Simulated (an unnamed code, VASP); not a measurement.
# The cost of calculations on C6H18Cl6

The system is a disordered cell of composition C6H18Cl6. A relaxation of the atoms at the r²SCAN-D3(BJ) level (30 atoms, 1×1×1 k mesh) finished in 2.9 min in the unnamed code, on 1 thread of an Intel Xeon 6975P-C (Granite Rapids).

Starting cell: 30 atoms, edges of 8.203 Å, angles of 90°, 18.40 Å³ per atom. Relaxation of the atoms, run with the unnamed code. Settings: plane waves to 500 eV with PAW; a 1×1×1 k mesh; no spin polarisation. r²SCAN-D3(BJ) took 2.9 min on 1 thread of an Intel Xeon 6975P-C (Granite Rapids). Result: gap 6.30 eV.

Cell: 30 atoms, edges of 8.203 Å, angles of 90°, 18.40 Å³ per atom. Its atoms' positions may differ from those above. Single point with forces and stress, run with VASP 6.6.1. Settings: plane waves to 520 eV with PAW (C, Cl, H); a 1×1×1 k mesh; no spin polarisation; PBE-D3(BJ) with 1 MPI rank on an Intel Xeon Platinum 8259CL (Cascade Lake). Result: pressure 0.2 GPa, largest force 0.181 eV/Å.

The r²SCAN-D3(BJ) run was launched with `dft run input.yaml --threads 1 --pin off --max-ram 3072MiB --backend cpu --events-out ev --progress --plain --runs-dir out`.

Each time is the wall time of a single run on a host shared with other jobs, which makes it rough. The times of the unnamed code are those of a development build of December 2026. Gaps lie between the cell's highest filled and lowest empty level on the k mesh. The 1×1×1 mesh is coarse, and a denser one would cost more. Results belong to these settings; their convergence is not shown here.
